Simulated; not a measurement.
# SnSi2NH: results and run times by method

SnSi2NH (SMILES N1=[Si]2[SnH]=[Si]12) has 5 atoms, and is taken here as neutral and with spin multiplicity 1. A run at the r²SCAN-D4/def2-SVP level (81 basis functions) took 0.81 s, on 2 threads of an Intel Xeon 6975P-C (Granite Rapids).

Neighbour distances: Sn–Si 2.78 Å, Si–Si 2.53 Å, Si–N 1.69 Å, Sn–H 1.91 Å. Single points, computed with an electronic-structure code. Each run used 2 threads of an Intel Xeon 6975P-C (Granite Rapids).
- r²SCAN-D4 (def2-SVP, 81 functions; no search from other starts; core potential): 0.81 s; energy −848.35896 hartree, HOMO–LUMO gap 1.14 eV
- HF (STO-3G, 51 functions): 0.34 s; energy −6588.68785 hartree

No cost ratio is given, since the runs differ in settings.

The r²SCAN-D4/def2-SVP run was launched with `dft run input.yaml --threads 2 --pin off --max-ram 4350MiB --events-out events.jsonl --progress --plain --runs-dir runs`.

Each time is the wall time of a single run on a shared host, where other jobs can slow it. The times of the program are those of a development build of December 2026. Unless noted, its times include a search for a lower state from other starts. Results belong to these settings; their convergence is not shown here.
